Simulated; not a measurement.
How long does r²SCAN take for Bi2TeO4?

The system is a crystal of composition Bi2TeO4. A run at the r²SCAN level (7 atoms, 8×8×8 k mesh) took 33 s, on 1 thread of an Intel Xeon 6975P-C (Granite Rapids). Every run below took under five minutes.

Cell: 7 atoms, space group I4mm, edges of 5.800 Å, angles of 110.2°, 110.2° and 108°, 21.45 Å³ per atom. Single points with forces and stress, run with an electronic-structure code. Settings: an 8×8×8 k mesh; no spin polarisation.

Method  Basis        Gap (eV)  Pressure (GPa)  Largest force (eV/Å)  Wall time  Hardware                                        Notes
PBE     PAW, 420 eV  none      0.0             0.002                 3.3 min    1 thread, Intel Xeon Platinum 8375C (Ice Lake)  also bands on a path, DOS, Bader charges, populations and fields on a grid
r²SCAN  PAW, 500 eV  none      −3.0            0.644                 33 s       1 thread, Intel Xeon 6975P-C (Granite Rapids)

No cost ratio is given, since the runs differ in hardware and settings.

The r²SCAN run was launched with:
    dft run input.yaml --threads 1 --pin off --max-ram 2560MiB --backend cpu --events-out ev --progress --plain --runs-dir out

Times are wall-clock times, each measured once on a host shared with other jobs, which makes it rough. The times of the program are those of a development build of December 2026. The results hold for the settings shown, and need not be converged.
